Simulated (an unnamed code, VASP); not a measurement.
# Cl2 at 4 levels of theory: results, times and hardware

The system is a periodic cell of composition Cl2. A run at the HSE06 level (2 atoms, 1×1×1 k mesh) took 7.4 min in VASP, with 1 MPI rank on an Intel Xeon Platinum 8375C (Ice Lake).

Cell: 2 atoms, edges of 10.000, 10.500 and 11.000 Å, angles of 90°. Single points with forces and stress, run with VASP 6.6.1. Settings: plane waves to 520 eV with PAW (Cl); a 1×1×1 k mesh; no spin polarisation.

| Method | Gap (eV) | Largest force (eV/Å) | Wall time | Hardware | Notes |
| --- | --- | --- | --- | --- | --- |
| PBEsol | 3.12 | 0.001 | 74 s | 1 MPI rank, Intel Xeon Platinum 8559C (Emerald Rapids) |  |
| r²SCAN | 3.55 | 0.004 | 4.7 min | 1 MPI rank, Intel Xeon Platinum 8559C (Emerald Rapids) |  |
| HSE06 | 4.87 | 0.293 | 7.4 min | 1 MPI rank, Intel Xeon Platinum 8375C (Ice Lake) | PRECFOCK = Fast |
| PBE0 | 5.64 | 0.303 | 2.9 min | 1 MPI rank, AMD EPYC 7R13 (Zen 3) | PRECFOCK = Fast; also fields on a grid |

With matching settings and hardware, r²SCAN took about 3.8 times as long as PBEsol. No ratio to PBEsol is drawn for HSE06 or PBE0, since the runs differ in hardware and settings. The gap is 1.75 eV wider with HSE06 than with PBEsol. The times of HSE06 and PBE0 include a first step with PBE, which took 1.7 min and 79 s. A busy host probably lengthened the run of HSE06.

Another structure of this composition, at the start: 2 atoms, edges of 12.000, 12.300 and 12.600 Å, angles of 90°. Relaxations of the atoms, run with the unnamed code. Settings: a 1×1×1 k mesh; no spin polarisation.

| Method | Basis | Gap (eV) | Hardware |
| --- | --- | --- | --- |
| PBEsol | PAW (an earlier set), 420 eV | 3.01 | 8 threads, AMD EPYC 9R45 (Zen 5) |
| r²SCAN | PAW (an earlier set), 500 eV | 3.45 | 8 threads, Intel Xeon 6975P-C (Granite Rapids) |

Each step of the HSE06 run was launched with `mpirun -np 1 vasp_std > vasp.out`.

Each time is the wall time of a single run on a host shared with other jobs, which makes it rough. Gaps lie between the cell's highest filled and lowest empty level on the k mesh. Results belong to these settings; their convergence is not shown here.
